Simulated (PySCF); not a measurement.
How long does PBE0 take for C5H10N2?

C5H10N2 (SMILES NC1CC=NCC1) has 17 atoms, and is taken here as neutral and with spin multiplicity 1. An NMR calculation at the PBE0/pcSseg-1 level (169 basis functions) took 21 s in PySCF, on 1 thread of an Arm Neoverse V2. Every run below took under a minute.

Neighbour distances: C–N 1.25 to 1.45 Å, C–C 1.50 to 1.54 Å, N–H 1.01 to 1.02 Å, C–H 1.09 to 1.10 Å. NMR calculations, run with PySCF 2.14.0 (with in-house routines). Settings: density fitting. Each run used 1 thread of an Arm Neoverse V2.

Method     Basis                          Mean C shielding (ppm)  Mean H shielding (ppm)  HOMO–LUMO gap (eV)  Wall time  Notes
KT3        aug-cc-pVDZ (251 functions)    127.8                   29.13                   4.42                54 s       also field gradients and a triplet excitation
CAM-B3LYP  6-311+G(2d,p) (249 functions)  115.8                   29.37                   8.88                46 s
PBE0       pcSseg-1 (169 functions)       116.4                   29.09                   6.90                21 s       also field gradients

No ratio to KT3/aug-cc-pVDZ is drawn for CAM-B3LYP/6-311+G(2d,p) or PBE0/pcSseg-1, since the runs differ in settings.

Times are wall-clock times, each measured once on a shared host, where other jobs can slow it. The results hold for the settings shown, and need not be converged.
